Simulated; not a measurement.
# GeH3Se3F: results and run times by method

GeH3Se3F (SMILES [F][GeH]([SeH])[Se][SeH]) has 8 atoms, and is taken here as neutral and with spin multiplicity 1. A run at the CCSD(T)/def2-SVP level (157 basis functions) finished in 1.9 min, on 2 threads of an Arm Neoverse V1.

Neighbour distances include: Se–Se 2.35 Å, Ge–Se 2.34 to 2.35 Å, Ge–F 1.75 Å, Se–H 1.47 to 1.48 Å. Single points, run with an electronic-structure code. Each run used 2 threads of an Arm Neoverse V1.

| Method | Basis | Energy (hartree) | Correlation energy (hartree) | Wall time | Notes |
| --- | --- | --- | --- | --- | --- |
| MP2 | def2-TZVPP (265 functions) | −9377.55610 | −1.31613 | 21 s | 37 frozen orbitals |
| CCSD(T) | def2-SVP (157 functions) | −9376.10416 | −1.15759 | 1.9 min | 37 frozen orbitals |

No cost ratio is given, since the runs differ in settings.

Another geometry was used too. Neighbour distances include: Se–Se 2.30 Å, Ge–Se 2.36 to 2.42 Å, Ge–F 1.78 Å, Se–H 1.45 Å. Single point, run with an electronic-structure code. Settings: def2-SVP (157 functions); no search from other starts. r²SCAN-D4 took 3.9 s on 2 threads of an Arm Neoverse V1. Result: energy −9382.13207 hartree, HOMO–LUMO gap 3.73 eV.

The CCSD(T)/def2-SVP run was launched with `dft run input.yaml --threads 2 --pin off --max-ram 6090MiB --events-out events.jsonl --progress --plain --runs-dir runs`.

Each time is the wall time of a single run on a host shared with other jobs, which makes it rough. The times of the program are those of a development build of December 2026. Unless noted, its times include a search for a lower state from other starts. Results belong to these settings; their convergence is not shown here.
